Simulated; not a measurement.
# CH4BNSi: results and run times by method

CH4BNSi (SMILES B[SiH2]C#N) has 8 atoms, and is taken here as neutral and with spin multiplicity 1. A run at the CCSD(T)/def2-TZVPP level (191 basis functions) needed 69 s, on 2 threads of an Arm Neoverse N1. Every run below took under five minutes.

Neighbour distances include: Si–C 1.85 Å, B–Si 2.01 Å, C–N 1.15 Å, Si–H 1.49 Å. Single points, run with an electronic-structure code. Hardware for each run: 2 threads of an Arm Neoverse N1.

| Method | Basis | Energy (hartree) | Correlation energy (hartree) | HOMO–LUMO gap (eV) | Dipole (D) | Wall time | Notes |
| --- | --- | --- | --- | --- | --- | --- | --- |
| BLYP-D4 | def2-TZVPP (191 functions) | −409.57417 | – | 3.70 | – | 3.5 s |  |
| revPBE-D4 | def2-TZVPP (191 functions) | −409.52521 | – | 3.72 | – | 3.0 s |  |
| B97M-V | def2-TZVPP (191 functions) | −409.53185 | – | 4.17 | – | 16 s |  |
| r²SCAN-D4 | def2-TZVPP (191 functions) | −409.50131 | – | 4.26 | 3.80 | 7.5 s | also forces |
| HSE06-D4 | def2-TZVPP (191 functions) | −409.31615 | – | 5.12 | – | 4.7 s |  |
| PBE0-D4 | def2-TZVPP (191 functions) | −409.33016 | – | 5.90 | – | 4.3 s |  |
| ωB97X-V | def2-TZVPP (191 functions) | −409.52392 | – | 10.52 | – | 13 s |  |
| PBE-QIDH | def2-TZVPP (191 functions) | −409.22219 | – | – | – | 8.0 s | 8 frozen orbitals |
| MP2 | def2-QZVPP (361 functions) | −408.88730 | −0.58893 | – | – | 25 s | 8 frozen orbitals |
| RPA@PBE | def2-TZVPP (191 functions) | −409.19158 | −0.95149 | – | – | 8.5 s | 8 frozen orbitals |
| CCSD(T) | def2-TZVPP (191 functions) | −408.89909 | −0.61451 | – | – | 69 s | 8 frozen orbitals |

With matching settings and hardware, PBE-QIDH/def2-TZVPP took about 2.3 times as long as BLYP-D4/def2-TZVPP, RPA@PBE/def2-TZVPP about 2.5 times and CCSD(T)/def2-TZVPP about 20 times. No ratio to BLYP-D4/def2-TZVPP is drawn for r²SCAN-D4/def2-TZVPP or MP2/def2-QZVPP, since the runs differ in settings.

The CCSD(T)/def2-TZVPP run was launched with `dft run in.yaml --threads 2 --pin off --events-out ev --progress --plain --max-ram 4352MiB`.

Times are wall-clock times, each measured once on a shared host, where other jobs can slow it. The program was a development build of December 2026, and later builds may differ in speed. Unless noted, its times include a search for a lower state from other starts. The results hold for the settings shown, and need not be converged.
